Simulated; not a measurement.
# Timings for Pb4O4: PBE, HSE06 and more

Pb4O4 has 8 atoms, and is taken here with a charge of −1 and with spin multiplicity 2. A run at the HSE06-D4/def2-SVP level (160 basis functions) needed 12 s, on 4 threads of an Arm Neoverse V2, building on an earlier run. Every run below took under a minute.

Neighbour distances: Pb–Pb 3.41 Å, Pb–O 2.24 Å. Single points, run with an electronic-structure code. Settings: def2-SVP (160 functions); unrestricted; no search from other starts; core potential. Each one ran with 4 threads of an Arm Neoverse V2.

| Method | Energy (hartree) | Wall time | Notes |
| --- | --- | --- | --- |
| PBE-D4 | −1072.25373 | 13 s | started from an earlier run |
| HSE06-D4 | −1072.06528 | 12 s | started from an earlier run |
| PBE0-D4 | −1072.08122 | 16 s |  |

No ratio to PBE-D4 is drawn for HSE06-D4 or PBE0-D4, because of different settings or a start from an earlier run. The highest filled level lies above zero in at least one run, where the extra charge is then held only by the finite basis.

The HSE06-D4 run was launched with `dft run in.yaml --threads 4 --pin off --events-out ev --progress --plain --max-ram 4787MiB`.

Times are wall-clock times, each measured once on a shared host, where other jobs can slow it. The program was a development build of December 2026, and later builds may differ in speed. The results hold for the settings shown, and need not be converged.
